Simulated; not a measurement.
C3H12Si2 at 3 levels of theory: results, times and hardware

C3H12Si2 (SMILES CCC([SiH3])[SiH3]) has 17 atoms, and is taken here as neutral and with spin multiplicity 1. A run at the CCSD(T)/def2-SVP level (138 basis functions) took 20 s, on 2 threads of an Intel Xeon Platinum 8259CL (Cascade Lake). Every run below took under a minute.

Neighbour distances: Si–C 1.90 Å, C–C 1.53 to 1.55 Å, Si–H 1.49 Å, C–H 1.10 to 1.11 Å. Single points, computed with an electronic-structure code. Each one ran with 2 threads of an Intel Xeon Platinum 8259CL (Cascade Lake).

Method   Basis                       Energy (hartree)  Correlation energy (hartree)  Wall time  Notes
MP2      def2-TZVPP (345 functions)  −699.30978        −0.79402                      14 s       13 frozen orbitals
CCSD(T)  def2-SVP (138 functions)    −698.93580        −0.75201                      20 s       13 frozen orbitals

No ratio is drawn from the two times, since the runs differ in settings.

Another geometry was used too. Neighbour distances: Si–C 1.91 Å, C–C 1.52 to 1.53 Å, Si–H 1.46 to 1.47 Å, C–H 1.09 to 1.10 Å. Single point, run with an electronic-structure code. Settings: def2-SVP (138 functions); no search from other starts. r²SCAN-D4 took 3.3 s on 2 threads of an Intel Xeon Platinum 8259CL (Cascade Lake). Result: energy −700.11238 hartree, HOMO–LUMO gap 7.44 eV.

The CCSD(T)/def2-SVP run was launched with:
    dft run input.yaml --threads 2 --pin off --max-ram 5220MiB --events-out events.jsonl --progress --plain --runs-dir runs

Each time is the wall time of a single run on a host shared with other jobs, which makes it rough. The times of the program are those of a development build of December 2026. Unless noted, its times include a search for a lower state from other starts. The results hold for the settings shown, and need not be converged.
